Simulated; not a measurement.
How long does PBE0 take for C22H15F9O6S4?

C22H15F9O6S4 (SMILES O=S(=O)([C-](S(=O)(=O)C(F)(F)F)S(=O)(=O)C(F)(F)F)C(F)(F)F.c1ccc([S+](c2ccccc2)c2ccccc2)cc1) has 56 atoms, and is taken here as neutral and with spin multiplicity 3, which need not be its ground state. A run at the PBE0-D4/def2-SVP level (665 basis functions) finished in 16 s, on one NVIDIA H100 GPU and 4 threads of an AMD EPYC 7R13 (Zen 3). Every run below took under a minute.

Neighbour distances include: S–O 1.47 to 1.50 Å, C–S 1.73 to 1.93 Å, C–F 1.33 to 1.35 Å, C–C 1.40 to 1.41 Å. No bond of normal length joins C4F9O6S3 and C18H15S, which come within 2.08 Å. Single points, computed with an electronic-structure code. Settings: def2-SVP (665 functions); unrestricted; no search from other starts; density fitting. Each run used one NVIDIA H100 GPU and 4 threads of an AMD EPYC 7R13 (Zen 3).

Method   Energy (hartree)  Wall time  Notes
PBE-D4   −3784.62703       11 s       started from an earlier run
PBE0-D4  −3784.72686       16 s

No cost ratio is given, since the runs differ in settings.

The PBE0-D4 run was launched with:
    dft run in.yaml --threads 4 --pin off --events-out ev --progress --plain --max-ram 46080MiB --backend cuda --devices 0, --max-vram 37GiB

Times are wall-clock times, each measured once on a host shared with other jobs, which makes it rough. Other jobs may have used the GPU too. The program was a development build of December 2026, and later builds may differ in speed. The results hold for the settings shown, and need not be converged.
